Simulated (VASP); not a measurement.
# Hg2Cd2Te4: results and run times by method

The system is an interface cell of composition Hg2Cd2Te4. A run at the HSE06 level (8 atoms, 4×4×1 k mesh) took 35 min in VASP, with 4 MPI ranks on an Intel Xeon Platinum 8375C (Ice Lake).

Cell: 8 atoms, edges of 4.589, 4.589 and 13.029 Å, angles of 90°. Single points with forces and stress, computed with VASP 6.6.1. Settings: plane waves to 400 eV with PAW (Cd, Hg, Te); no spin polarisation.

| Method | k mesh | Gap (eV) | Largest force (eV/Å) | Wall time | Hardware | Notes |
| --- | --- | --- | --- | --- | --- | --- |
| PBEsol | 6×6×2 | none | 0.001 | 3.5 min | 1 MPI rank, Intel Xeon | also fields on a grid |
| HSE06 | 4×4×1 | 0.66 | 0.034 | 35 min | 4 MPI ranks, Intel Xeon Platinum 8375C (Ice Lake) |  |

No cost ratio is given, since the runs differ in hardware and settings. The time of HSE06 includes a first step with PBE, which took 41 s.

Each step of the HSE06 run was launched with `mpirun -np 4 vasp_std > vasp.out`.

Each time is the wall time of a single run on a shared host, where other jobs can slow it. Gaps lie between the cell's highest filled and lowest empty level on the k mesh. The results hold for the settings shown, and need not be converged.
